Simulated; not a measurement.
The cost of calculations on AlSiH2OCl

AlSiH2OCl has 6 atoms, and is taken here as neutral and with spin multiplicity 1. A run at the CCSD(T)/def2-TZVPP level (185 basis functions) took 26 s, on 2 threads of an Arm Neoverse V2. Every run below took under a minute.

Neighbour distances: Al–Cl 2.11 Å, Al–Si 2.34 Å, Si–O 2.17 Å, O–H 0.96 Å. Single points, computed with an electronic-structure code. Settings: def2-TZVPP (185 functions). Each run used 2 threads of an Arm Neoverse V2.

Method     Energy (hartree)  Correlation energy (hartree)  HOMO–LUMO gap (eV)  Wall time  Notes
PBE-D4     −1068.05062       –                             –                   3.9 s
r²SCAN-D4  −1068.46589       –                             –                   4.5 s
B3LYP-D4   −1068.65594       –                             –                   2.9 s
PBE0-D4    −1068.12770       –                             2.23                3.1 s
ωB97M-V    −1068.50976       –                             –                   11 s
CCSD(T)    −1067.09016       −0.68157                      –                   26 s       16 frozen orbitals

On like hardware and at like settings, r²SCAN-D4 took about 1.1 times as long as PBE-D4, ωB97M-V about 2.7 times and CCSD(T) about 6.5 times.

The CCSD(T) run was launched with:
    dft run in.yaml --threads 2 --pin off --events-out ev --progress --plain --max-ram 4352MiB

Each time is the wall time of a single run on a shared host, where other jobs can slow it. The program was a development build of December 2026, and later builds may differ in speed. Unless noted, its times include a search for a lower state from other starts. The results hold for the settings shown, and need not be converged.
